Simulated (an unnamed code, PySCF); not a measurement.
# C4H8FN: results and run times by method

C4H8FN (SMILES CC(=N)CCF) has 14 atoms, and is taken here as neutral and with spin multiplicity 1. A run at the CCSD(T)/def2-SVP level (124 basis functions) needed 24 s in the unnamed code, on 2 threads of an Intel Xeon at 2.7 GHz.

Neighbour distances include: C–F 1.39 Å, C–N 1.27 Å, C–C 1.51 to 1.52 Å, N–H 1.03 Å. Single points, computed with the unnamed code. Hardware for each run: 2 threads of an Intel Xeon at 2.7 GHz.
- MP2 (def2-TZVPP, 298 functions; 6 frozen orbitals): 13 s; energy −311.25672 hartree, correlation energy −1.12918 hartree
- CCSD(T) (def2-SVP, 124 functions; 6 frozen orbitals): 24 s; energy −310.75591 hartree, correlation energy −0.98994 hartree

No cost ratio is given, since the runs differ in settings.

Another geometry was used too. Neighbour distances include: C–F 1.37 Å, C–N 1.26 Å, C–C 1.50 to 1.52 Å, N–H 1.02 Å. NMR calculation, run with PySCF 2.14.0 (with in-house routines). Settings: pcSseg-1 (142 functions); density fitting. PBE0 result: mean C shielding 102.7 ppm, mean H shielding 27.73 ppm, HOMO–LUMO gap 7.49 eV.

Another geometry was used too. Neighbour distances include: C–F 1.37 Å, C–N 1.26 Å, C–C 1.49 to 1.53 Å, N–H 1.02 Å. Single point, computed with the unnamed code. Settings: def2-SVP (124 functions); no search from other starts. r²SCAN-D4 took 1.6 s on 2 threads of an Intel Xeon at 2.7 GHz. Result: energy −311.40663 hartree.

The CCSD(T)/def2-SVP run was launched with `dft run input.yaml --threads 2 --pin off --max-ram 4350MiB --events-out events.jsonl --progress --plain --runs-dir runs`.

Each time is the wall time of a single run on a shared host, where other jobs can slow it. The unnamed code was a development build of December 2026, and later builds may differ in speed. Unless noted, its times include a search for a lower state from other starts. The results hold for the settings shown, and need not be converged.
